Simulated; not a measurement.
# The cost of calculations on C4H11Al

C4H11Al (SMILES CC[CH](C)[AlH2]) has 16 atoms, and is taken here as neutral and with spin multiplicity 1. A run at the CCSD(T)/def2-TZVPP level (320 basis functions) took 11 min, on 4 threads of an Intel Xeon Platinum 8488C (Sapphire Rapids).

Neighbour distances: Al–C 1.97 Å, C–C 1.52 to 1.53 Å, Al–H 1.59 Å, C–H 1.09 to 1.10 Å. Single points, computed with an electronic-structure code. Each one ran with 4 threads of an Intel Xeon Platinum 8488C (Sapphire Rapids).

| Method | Basis | Energy (hartree) | Correlation energy (hartree) | HOMO–LUMO gap (eV) | Dipole (D) | Wall time | Notes |
| --- | --- | --- | --- | --- | --- | --- | --- |
| PBE-D4 | def2-TZVPP (320 functions) | −401.15513 | – | 3.90 | 1.15 | 4.2 s | also forces |
| r²SCAN-D4 | def2-TZVPP (320 functions) | −401.38993 | – | 4.45 | 1.13 | 7.5 s | also forces |
| B3LYP-D4 | def2-TZVPP (320 functions) | −401.57486 | – | 5.50 | 1.09 | 8.5 s | also forces |
| PBE0-D4 | def2-TZVPP (320 functions) | −401.21274 | – | 5.88 | – | 7.0 s |  |
| ωB97X-V | def2-TZVPP (320 functions) | −401.43815 | – | 10.13 | – | 11 s |  |
| B2PLYP | def2-TZVPP (320 functions) | −401.24235 | – | – | – | 8.0 s | 9 frozen orbitals |
| MP2 | def2-QZVPP (628 functions) | −400.69739 | −0.84501 | – | – | 50 s | 9 frozen orbitals |
| CCSD(T) | def2-TZVPP (320 functions) | −400.72789 | −0.89027 | – | – | 11 min | 9 frozen orbitals |

With matching settings and hardware, r²SCAN-D4/def2-TZVPP took about 1.8 times as long as PBE-D4/def2-TZVPP, and B3LYP-D4/def2-TZVPP about 2.0 times. No ratio to PBE-D4/def2-TZVPP is drawn for the other higher levels, since the runs differ in settings.

The CCSD(T)/def2-TZVPP run was launched with `dft run in.yaml --threads 4 --pin off --events-out ev --progress --plain --max-ram 10444MiB`.

Times are wall-clock times, each measured once on a shared host, where other jobs can slow it. The times of the program are those of a development build of December 2026. Unless noted, its times include a search for a lower state from other starts. The results hold for the settings shown, and need not be converged.
